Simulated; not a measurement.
# Timings for GeHF3: PBE, CCSD(T) and more

GeHF3 has 5 atoms, and is taken here with a charge of +1 and with spin multiplicity 2. A run at the CCSD(T)/def2-TZVPP level (155 basis functions) took 13 s, on one NVIDIA H100 GPU and 2 threads of an AMD EPYC 7R13 (Zen 3), building on an earlier run. Every run below took under a minute.

Neighbour distances: Ge–F 1.71 Å, Ge–H 1.52 Å. Single points, computed with an electronic-structure code. Settings: unrestricted; no search from other starts; started from an earlier run.
- PBE-D4 (def2-TZVP, 147 functions): 2.5 s on 2 threads of an AMD EPYC 7R13 (Zen 3); energy −2376.30512 hartree
- r²SCAN-D4 (def2-TZVP, 147 functions): 5.0 s on 2 threads of an AMD EPYC 7R13 (Zen 3); energy −2376.76262 hartree
- PBE0-D4 (def2-TZVP, 147 functions): 3.9 s on 2 threads of an AMD EPYC 7R13 (Zen 3); energy −2376.32892 hartree
- CCSD(T) (def2-TZVPP, 155 functions; 12 frozen orbitals): 13 s on one NVIDIA H100 GPU and 2 threads of an AMD EPYC 7R13 (Zen 3); energy −2375.02177 hartree, correlation energy −1.02424 hartree

No ratio to PBE-D4/def2-TZVP is drawn for r²SCAN-D4/def2-TZVP, PBE0-D4/def2-TZVP or CCSD(T)/def2-TZVPP, because of different hardware or settings or a start from an earlier run.

The CCSD(T)/def2-TZVPP run was launched with `dft run in.yaml --threads 2 --pin off --events-out ev --progress --plain --max-ram 32768MiB --backend cuda --devices 0, --max-vram 18GiB`.

Times are wall-clock times, each measured once on a host shared with other jobs, which makes it rough. Other jobs may have used the GPU too. The program was a development build of December 2026, and later builds may differ in speed. The results hold for the settings shown, and need not be converged.
